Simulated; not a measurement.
# Timings for C2H5AlF2O: PBE0 and HSE06

C2H5AlF2O has 11 atoms, and is taken here with a charge of −1 and with spin multiplicity 2. A run at the HSE06/ANO-RCC-VTZP level (254 basis functions) finished in 17 s, on 4 threads of an Arm Neoverse V2.

Neighbour distances include: Al–F 1.65 Å, Al–O 1.67 Å, C–O 1.40 Å, C–C 1.51 Å. Single point, computed with an electronic-structure code. Settings: def2-SVPD (173 functions); unrestricted; no search from other starts. PBE0 took 9.0 s on 2 threads of an Intel Xeon Platinum 8259CL (Cascade Lake). Result: energy −595.95108 hartree.

Another geometry was used too. Neighbour distances include: Al–F 1.63 to 1.64 Å, Al–O 1.66 Å, C–O 1.41 Å, C–C 1.51 Å. Single point, run with an electronic-structure code. Settings: ANO-RCC-VTZP (254 functions); unrestricted; density fitting. HSE06 took 17 s on 4 threads of an Arm Neoverse V2. Result: energy −597.12105 hartree.

The HSE06/ANO-RCC-VTZP run was launched with `dft run in.yaml --threads 4 --pin off --events-out ev --progress --plain --max-ram 10444MiB`.

Times are wall-clock times, each measured once on a host shared with other jobs, which makes it rough. The times of the program are those of a development build of December 2026. Unless noted, its times include a search for a lower state from other starts. Results belong to these settings; their convergence is not shown here.
